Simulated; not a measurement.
# Cs3VSe4 at 4 levels of theory: results, times and hardware

The system is a crystal of composition Cs3VSe4. A run at the HSE06 level (8 atoms, 2×2×2 k mesh) needed 46 s, on 4 threads of an Intel Xeon 6975P-C (Granite Rapids).

Cell: 8 atoms, space group I-43m, edges of 7.457 Å, angles of 109.5°, 39.90 Å³ per atom. Single points with forces, stress and bands on a path, run with an electronic-structure code. Settings: no spin polarisation. Each run used 4 threads of an Intel Xeon 6975P-C (Granite Rapids).

| Method | Basis | k mesh | Gap (eV) | Pressure (GPa) | Largest force (eV/Å) | Wall time |
| --- | --- | --- | --- | --- | --- | --- |
| PBE | PAW, 420 eV | 4×4×4 | 1.44 | 0.7 | 0.182 | 9.8 s |
| r²SCAN | PAW, 500 eV | 4×4×4 | 1.69 | 0.0 | 0.002 | 7.6 s |
| HSE06 | PAW, 420 eV | 2×2×2 | 2.33 | −0.2 | 0.260 | 46 s |
| PBE0 | PAW, 420 eV | 2×2×2 | 3.05 | −0.2 | 0.273 | 44 s |

No ratio to PBE is drawn for r²SCAN, HSE06 or PBE0, since the runs differ in settings.

Starting cell: 8 atoms, space group I-43m, edges of 7.541 Å, angles of 109.5°, 41.27 Å³ per atom. Relaxation of cell and atoms, computed with an electronic-structure code. Settings: plane waves to 500 eV with PAW; a 4×4×4 k mesh; no spin polarisation. r²SCAN took 23 s on 4 threads of an Intel Xeon 6975P-C (Granite Rapids). Result: relaxed volume 39.90 Å³/atom, gap 1.69 eV.

The HSE06 run was launched with `dft run input.yaml --threads 4 --pin off --max-ram 5529MiB --backend cpu --events-out ev --progress --plain --runs-dir out`.

Each time is the wall time of a single run on a shared host, where other jobs can slow it. The program was a development build of December 2026, and later builds may differ in speed. Gaps are read on the k mesh, which can miss the band edges. The results hold for the settings shown, and need not be converged.
